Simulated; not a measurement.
# Timings for InSi2F2: r²SCAN, CCSD(T) and more

InSi2F2 (SMILES F[Si]1=[Si](F)[In]1) has 5 atoms, and is taken here as neutral and with spin multiplicity 2. A run at the CCSD(T)/def2-SVP level (90 basis functions) took 30 s, on 2 threads of an Intel Xeon Platinum 8259CL (Cascade Lake). Every run below took under five minutes.

Neighbour distances: In–Si 2.72 Å, Si–Si 2.23 Å, Si–F 1.64 Å. Single points, run with an electronic-structure code. Settings: unrestricted; core potential. Hardware for each run: 2 threads of an Intel Xeon Platinum 8259CL (Cascade Lake).
- PBE0 (def2-TZVPD, 222 functions; also forces): 24 s; energy −968.55871 hartree, dipole 3.41 D
- MP2 (def2-TZVPP, 196 functions; 16 frozen orbitals): 92 s; energy −967.09985 hartree, correlation energy −0.98759 hartree
- CCSD(T) (def2-SVP, 90 functions; 16 frozen orbitals): 30 s; energy −966.29717 hartree, correlation energy −0.66404 hartree

No ratio to PBE0/def2-TZVPD is drawn for MP2/def2-TZVPP or CCSD(T)/def2-SVP, since the runs differ in settings.

Another geometry was used too. Neighbour distances: In–Si 2.79 Å, Si–Si 2.33 Å, Si–F 1.69 Å. Single point, run with an electronic-structure code. Settings: def2-SVP (90 functions); unrestricted; no search from other starts; core potential. r²SCAN-D4 took 4.5 s on 2 threads of an Intel Xeon Platinum 8259CL (Cascade Lake). Result: energy −968.44474 hartree.

The CCSD(T)/def2-SVP run was launched with `dft run input.yaml --threads 2 --pin off --max-ram 4350MiB --events-out events.jsonl --progress --plain --runs-dir runs`.

Each time is the wall time of a single run on a host shared with other jobs, which makes it rough. The program was a development build of December 2026, and later builds may differ in speed. Unless noted, its times include a search for a lower state from other starts. The results hold for the settings shown, and need not be converged.
